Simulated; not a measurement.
Timings for CH10Si3: PBE, CCSD(T) and more

CH10Si3 has 14 atoms, and is taken here as neutral and with spin multiplicity 1. A run at the CCSD(T)/def2-TZVPP level (297 basis functions) finished in 54 s, on 8 threads of an Intel Xeon Platinum 8488C (Sapphire Rapids). Every run below took under a minute.

Neighbour distances: Si–Si 2.32 Å, Si–C 1.71 Å, Si–H 1.48 to 1.49 Å, C–H 1.08 Å. No bond of normal length joins CH6Si2 and SiH4, which come within 3.04 Å. The geometry need not be a minimum. Single points, run with an electronic-structure code. Each run used 8 threads of an Intel Xeon Platinum 8488C (Sapphire Rapids).

Method     Basis                       Energy (hartree)  Correlation energy (hartree)  HOMO–LUMO gap (eV)  Wall time  Notes
LDA        def2-TZVPP (297 functions)  −908.61220        –                             –                   0.80 s
PBE-D4     def2-TZVPP (297 functions)  −912.04337        –                             –                   1.1 s
B97M-V     def2-TZVPP (297 functions)  −912.34038        –                             –                   3.5 s
r²SCAN-D4  def2-TZVPP (297 functions)  −912.44977        –                             –                   1.8 s
HF         STO-3G (42 functions)       −899.91557        –                             –                   0.10 s
B3LYP-D4   def2-TZVPP (297 functions)  −912.65697        –                             –                   1.6 s
PBE0-D4    def2-TZVPP (297 functions)  −912.14015        –                             5.05                1.8 s
ωB97M-V    def2-TZVPP (297 functions)  −912.44044        –                             –                   3.6 s
B2PLYP     def2-TZVPP (297 functions)  −912.14644        –                             –                   3.2 s      16 frozen orbitals
MP2        def2-QZVPP (567 functions)  −911.08740        −0.60675                      –                   15 s       16 frozen orbitals
RPA@PBE    def2-TZVPP (297 functions)  −911.49612        −1.10707                      –                   3.1 s      16 frozen orbitals
CCSD(T)    def2-TZVPP (297 functions)  −911.12332        −0.67168                      –                   54 s       16 frozen orbitals

On like hardware and at like settings, B2PLYP/def2-TZVPP took about 2.9 times as long as PBE-D4/def2-TZVPP, RPA@PBE/def2-TZVPP about 2.8 times and CCSD(T)/def2-TZVPP about 49 times. No ratio to PBE-D4/def2-TZVPP is drawn for MP2/def2-QZVPP, since the runs differ in settings.

The CCSD(T)/def2-TZVPP run was launched with:
    dft run in.yaml --threads 8 --pin off --events-out ev --progress --plain --max-ram 19148MiB

Times are wall-clock times, each measured once on a shared host, where other jobs can slow it. The program was a development build of December 2026, and later builds may differ in speed. Unless noted, its times include a search for a lower state from other starts. Results belong to these settings; their convergence is not shown here.
